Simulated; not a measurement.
# What HF and r²SCAN cost for BSiHOF

BSiHOF (SMILES [O-]B(F)[SiH]) has 5 atoms, and is taken here with a charge of −1 and with spin multiplicity 3, which need not be its ground state. A run at the r²SCAN-D4/def2-SVPD level (98 basis functions) took 2.2 s, on 1 thread of an Intel Xeon 6975P-C (Granite Rapids).

Neighbour distances: B–Si 1.95 Å, B–F 1.46 Å, B–O 1.26 Å, Si–H 1.50 Å. Single points, run with an electronic-structure code. Settings: unrestricted. Each run used 1 thread of an Intel Xeon 6975P-C (Granite Rapids).
- r²SCAN-D4 (def2-SVPD, 98 functions; no search from other starts): 2.2 s; energy −489.73022 hartree
- HF (STO-3G, 25 functions): 0.16 s; energy −482.26970 hartree

No cost ratio is given, since the runs differ in settings.

The r²SCAN-D4/def2-SVPD run was launched with `dft run input.yaml --threads 1 --pin off --max-ram 2610MiB --events-out events.jsonl --progress --plain --runs-dir runs`.

Each time is the wall time of a single run on a host shared with other jobs, which makes it rough. The program was a development build of December 2026, and later builds may differ in speed. Unless noted, its times include a search for a lower state from other starts. The results hold for the settings shown, and need not be converged.
